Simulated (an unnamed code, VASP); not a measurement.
# The cost of calculations on Tl2BiN3

The system is a crystal of composition Tl2BiN3. A relaxation of cell and atoms at the r²SCAN+rVV10 level (6 atoms, 6×6×6 k mesh) finished in 65 min in VASP, with 1 MPI rank on an Intel Xeon (Emerald Rapids).

Starting cell: 6 atoms, space group R-3m, edges of 4.631 Å, angles of 84.1°, 16.31 Å³ per atom. Relaxation of cell and atoms, computed with VASP 6.6.1. Settings: plane waves to 660 eV with PAW (Bi_d, N, Tl_d); a 6×6×6 k mesh; no spin polarisation. r²SCAN+rVV10 took 65 min with 1 MPI rank on an Intel Xeon (Emerald Rapids). Result: relaxed volume 16.34 Å³/atom, no gap.

The time of r²SCAN+rVV10 includes a first relaxation with PBE, which took 15 min. A busy host probably lengthened the run of r²SCAN+rVV10.

Starting cell: 6 atoms, space group P1, edges of 4.604, 4.650 and 4.650 Å, angles of 84.6°, 84.2° and 85.1°, 16.39 Å³ per atom. Relaxation of cell and atoms, computed with the unnamed code. Further output: fields on a grid. Settings: plane waves to 420 eV with PAW; a 4×4×4 k mesh; no spin polarisation; PBEsol. Result: relaxed volume 16.33 Å³/atom, no gap.

Each step of the r²SCAN+rVV10 run was launched with `mpirun -np 1 vasp_std > vasp.out`.

Each time is the wall time of a single run on a host shared with other jobs, which makes it rough. Results belong to these settings; their convergence is not shown here.
